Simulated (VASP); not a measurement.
What PBE and HSE06 cost for ZrAl

The system is a crystal of composition ZrAl. A run at the HSE06 level (2 atoms, 6×6×6 k mesh) needed 12 min in VASP, with 1 MPI rank on an Intel Xeon Platinum 8559C (Emerald Rapids).

Cell: 2 atoms, space group Pm-3m, edges of 3.387 Å, angles of 90°, 19.42 Å³ per atom. Single points, run with VASP 6.6.1. Settings: no spin polarisation.

Method  Basis                    k mesh    Gap (eV)  Pressure (GPa)  Wall time  Hardware                                                Notes
PBE     PAW (Al, Zr_sv), 520 eV  10×10×10  none      0.1             66 s       1 MPI rank, Intel Xeon Platinum 8175M (Skylake)
HSE06   PAW (Al, Zr_sv), 400 eV  6×6×6     none      −1.9            12 min     1 MPI rank, Intel Xeon Platinum 8559C (Emerald Rapids)  also fields on a grid

No cost ratio is given, since the runs differ in hardware and settings. The time of HSE06 includes a first step with PBE, which took 3.8 s.

Each step of the HSE06 run was launched with:
    mpirun -np 1 vasp_std > vasp.out

Each time is the wall time of a single run on a shared host, where other jobs can slow it. The results hold for the settings shown, and need not be converged.
